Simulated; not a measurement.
C3H3AlClFO2 at 11 levels of theory: results, times and hardware

C3H3AlClFO2 (SMILES [F][Al-]1([Cl])[O]C=CC=[O+]1) has 11 atoms, and is taken here as neutral and with spin multiplicity 1. A run at the CCSD(T)/def2-SVP level (135 basis functions) needed 25 s, on 4 threads of an Arm Neoverse V1. Every run below took under a minute.

Neighbour distances include: Al–Cl 2.09 Å, Al–F 1.65 Å, Al–O 1.81 Å, C–O 1.27 Å. Single points, run with an electronic-structure code. Each one ran with 4 threads of an Arm Neoverse V1.

Method      Basis                       Energy (hartree)  Correlation energy (hartree)  HOMO–LUMO gap (eV)  Dipole (D)  Wall time  Notes
LDA         def2-TZVPP (312 functions)  −1064.17650       –                             3.27                –           2.3 s
revPBE-D4   def2-TZVPP (312 functions)  −1069.23748       –                             3.36                –           3.7 s
B97M-V      def2-TZVPP (312 functions)  −1069.21764       –                             3.82                –           18 s
r²SCAN-D4   def2-TZVPP (312 functions)  −1069.24020       –                             3.71                6.08        9.0 s      also forces
HSE06-D4    def2-TZVPP (312 functions)  −1068.78433       –                             4.61                –           7.5 s
PBE0-D4     def2-TZVPP (312 functions)  −1068.81542       –                             5.39                –           6.5 s
r²SCANh-D4  def2-TZVPP (312 functions)  −1069.21509       –                             4.48                –           11 s
B2PLYP      def2-TZVPP (312 functions)  −1068.97912       –                             –                   –           12 s       16 frozen orbitals
MP2         def2-TZVPP (312 functions)  −1067.79283       −1.42505                      –                   –           8.0 s      16 frozen orbitals
RPA@PBE     def2-TZVPP (312 functions)  −1068.49060       −2.22084                      –                   –           12 s       16 frozen orbitals
CCSD(T)     def2-SVP (135 functions)    −1066.86525       −1.18161                      –                   –           25 s       16 frozen orbitals

On like hardware and at like settings, B2PLYP/def2-TZVPP took about 5.2 times as long as LDA/def2-TZVPP, MP2/def2-TZVPP about 3.5 times and RPA@PBE/def2-TZVPP about 5.0 times. No ratio to LDA/def2-TZVPP is drawn for r²SCAN-D4/def2-TZVPP or CCSD(T)/def2-SVP, since the runs differ in settings.

The CCSD(T)/def2-SVP run was launched with:
    dft run in.yaml --threads 4 --pin off --events-out ev --progress --plain --max-ram 11315MiB

Times are wall-clock times, each measured once on a shared host, where other jobs can slow it. The times of the program are those of a development build of December 2026. Unless noted, its times include a search for a lower state from other starts. The results hold for the settings shown, and need not be converged.
